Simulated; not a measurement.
The cost of calculations on CH10Ge2OSi

CH10Ge2OSi (SMILES C[O][GeH]([SiH3])[GeH3]) has 15 atoms, and is taken here as neutral and with spin multiplicity 1. A run at the CCSD(T)/def2-SVP level (160 basis functions) needed 2.5 min, on 2 threads of an Intel Xeon at 2.5 GHz (Skylake/Cascade Lake). Every run below took under five minutes.

Neighbour distances include: Ge–Ge 2.43 Å, Ge–Si 2.40 Å, Ge–O 1.80 Å, C–O 1.41 Å. Single points, computed with an electronic-structure code. Hardware for each run: 2 threads of an Intel Xeon at 2.5 GHz (Skylake/Cascade Lake).

Method   Basis                       Energy (hartree)  Correlation energy (hartree)  Wall time  Notes
MP2      def2-TZVPP (340 functions)  −4559.35278       −1.06730                      46 s       25 frozen orbitals
CCSD(T)  def2-SVP (160 functions)    −4558.49706       −0.98310                      2.5 min    25 frozen orbitals

No ratio is drawn from the two times, since the runs differ in settings.

Another geometry was used too. Neighbour distances include: Ge–Ge 2.43 Å, Ge–Si 2.37 Å, Ge–O 1.80 Å, C–O 1.40 Å. Single point, run with an electronic-structure code. Settings: def2-SVP (160 functions); no search from other starts. r²SCAN-D4 took 7.2 s on 2 threads of an Intel Xeon at 2.5 GHz (Skylake/Cascade Lake). Result: energy −4562.03764 hartree, HOMO–LUMO gap 4.87 eV.

The CCSD(T)/def2-SVP run was launched with:
    dft run input.yaml --threads 2 --pin off --max-ram 5220MiB --events-out events.jsonl --progress --plain --runs-dir runs

Each time is the wall time of a single run on a host shared with other jobs, which makes it rough. The times of the program are those of a development build of December 2026. Unless noted, its times include a search for a lower state from other starts. The results hold for the settings shown, and need not be converged.
